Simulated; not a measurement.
# What HF and r²SCAN cost for C2F2O

C2F2O has 5 atoms, and is taken here with a charge of +1 and with spin multiplicity 2. A run at the r²SCAN-D4/def2-SVP level (70 basis functions) took 4.2 s, on 1 thread of an Intel Xeon at 2.5 GHz (Skylake/Cascade Lake).

Neighbour distances: C–F 1.28 Å, C–O 1.15 to 1.30 Å. Single points, run with an electronic-structure code. Settings: unrestricted. Each run used 1 thread of an Intel Xeon at 2.5 GHz (Skylake/Cascade Lake).

| Method | Basis | Energy (hartree) | Wall time | Notes |
| --- | --- | --- | --- | --- |
| r²SCAN-D4 | def2-SVP (70 functions) | −350.14596 | 4.2 s | no search from other starts |
| HF | STO-3G (25 functions) | −344.31278 | 0.77 s |  |

No cost ratio is given, since the runs differ in settings.

The r²SCAN-D4/def2-SVP run was launched with `dft run input.yaml --threads 1 --pin off --max-ram 2610MiB --events-out events.jsonl --progress --plain --runs-dir runs`.

Times are wall-clock times, each measured once on a shared host, where other jobs can slow it. The program was a development build of December 2026, and later builds may differ in speed. Unless noted, its times include a search for a lower state from other starts. The results hold for the settings shown, and need not be converged.
